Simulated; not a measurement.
# LiBH4S: results and run times by method

LiBH4S has 7 atoms, and is taken here as neutral and with spin multiplicity 1. A run at the CCSD(T)/def2-TZVPP level (148 basis functions) needed 19 s, on 1 thread of an Arm Neoverse V1. Every run below took under a minute.

Neighbour distances include: B–S 2.01 Å, Li–S 2.31 Å, Li–B 2.03 Å, S–H 1.36 Å. Single points, run with an electronic-structure code. Each run used 1 thread of an Arm Neoverse V1.

| Method | Basis | Energy (hartree) | Correlation energy (hartree) | HOMO–LUMO gap (eV) | Dipole (D) | Wall time | Notes |
| --- | --- | --- | --- | --- | --- | --- | --- |
| PBE0 | def2-TZVPD (136 functions) | −432.84185 | – | 5.77 | 5.14 | 4.2 s | also forces |
| CCSD(T) | def2-TZVPP (148 functions) | −432.47758 | −0.42106 | – | – | 19 s | 6 frozen orbitals |

No cost ratio is given, since the runs differ in settings.

The CCSD(T)/def2-TZVPP run was launched with `dft run input.yaml --threads 1 --pin off --max-ram 2610MiB --events-out events.jsonl --progress --plain --runs-dir runs`.

Each time is the wall time of a single run on a host shared with other jobs, which makes it rough. The program was a development build of December 2026, and later builds may differ in speed. Unless noted, its times include a search for a lower state from other starts. Results belong to these settings; their convergence is not shown here.
